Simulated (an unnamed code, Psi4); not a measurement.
# Timings for C5H10O: PBE, CCSD(T) and more

C5H10O has 16 atoms, and is taken here with a charge of +1 and with spin multiplicity 2.

Neighbour distances: C–O 1.34 to 1.41 Å, C–C 1.33 to 1.52 Å, C–H 1.08 to 1.10 Å. Single points, computed with Psi4 1.11. Settings: 6-31G* (104 functions); unrestricted.

| Method | Energy (hartree) | Correlation energy (hartree) | Wall time | Hardware | Notes |
| --- | --- | --- | --- | --- | --- |
| PBE | −271.06332 | – | 99 s | 1 thread, Intel Xeon Platinum 8259CL (Cascade Lake) |  |
| revPBE | −271.33827 | – | 48 s | 1 thread, Intel Xeon 6975P-C (Granite Rapids) |  |
| r²SCAN | −271.25248 | – | 1.8 min | 1 thread, Intel Xeon 6975P-C (Granite Rapids) |  |
| HF | −269.70475 | – | 16 s | 1 thread, Intel Xeon Platinum 8259CL (Cascade Lake) | also forces |
| HSE06 | −271.11980 | – | 2.9 min | 1 thread, Intel Xeon Platinum 8223CL (Skylake/Cascade Lake) |  |
| PBE0 | −271.09652 | – | 2.2 min | 1 thread, Intel Xeon Platinum 8259CL (Cascade Lake) |  |
| ωB97M-V | −271.27994 | – | 21 min | 1 thread, Intel Xeon Platinum 8175M (Skylake) |  |
| B2PLYP | −271.09894 | – | 1.7 min | 1 thread, Intel Xeon Platinum 8259CL (Cascade Lake) | 6 frozen orbitals; density fitting for correlation |
| MP2 | −270.48690 | −0.78215 | 17 s | 1 thread, Intel Xeon Platinum 8259CL (Cascade Lake) | 6 frozen orbitals |

With matching settings and hardware, r²SCAN took about 2.3 times as long as revPBE. No ratio to revPBE is drawn for the other higher levels, since the runs differ in hardware or settings.

The geometry is the same as above. Single points, computed with the unnamed code. Settings: unrestricted.

| Method | Basis | Energy (hartree) | Correlation energy (hartree) | Notes |
| --- | --- | --- | --- | --- |
| B3LYP | 6-31G* (110 functions) | −271.42889 | – |  |
| MP2 | def2-SVP (134 functions) | −270.34923 | −0.84490 | 6 frozen orbitals |
| CCSD(T) | def2-SVP (134 functions) | −270.44897 | −0.94464 | 6 frozen orbitals |

No ratio to B3LYP/6-31G* is drawn for MP2/def2-SVP or CCSD(T)/def2-SVP, since the runs differ in hardware and settings. MP2/def2-SVP gives 89 % of the correlation energy of CCSD(T)/def2-SVP.

The CCSD(T)/def2-SVP run was launched with `dft run in.yaml --threads 4 --pin off --max-ram 12180MiB --events-out events.jsonl --progress --plain --runs-dir runs`.

Times are wall-clock times, each measured once on a host shared with other jobs, which makes it rough. The results hold for the settings shown, and need not be converged.
